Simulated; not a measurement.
BeI2 at 2 levels of theory: results, times and hardware

The system is a crystal of composition BeI2. A run at the r²SCAN level (6 atoms, 6×6×6 k mesh) finished in 31 s, on 2 threads of an Arm Neoverse V2. Every run below took under a minute.

Cell: 6 atoms, space group I4_1/amd, edges of 7.066 Å, angles of 113.1°, 113.1° and 102.5°, 44.77 Å³ per atom. Single points with forces, stress and bands on a path, computed with an electronic-structure code. Settings: a 6×6×6 k mesh; no spin polarisation. Each run used 2 threads of an Arm Neoverse V2.

Method  Basis        Gap (eV)  Pressure (GPa)  Largest force (eV/Å)  Wall time
PBE     PAW, 420 eV  3.96      0.3             0.011                 13 s
r²SCAN  PAW, 500 eV  4.57      0.0             0.000                 31 s

No cost ratio is given, since the runs differ in settings.

The r²SCAN run was launched with:
    dft run input.yaml --threads 2 --pin off --max-ram 3686MiB --backend cpu --events-out ev --progress --plain --runs-dir out

Each time is the wall time of a single run on a shared host, where other jobs can slow it. The program was a development build of December 2026, and later builds may differ in speed. Gaps are read on the k mesh, which can miss the band edges. Results belong to these settings; their convergence is not shown here.
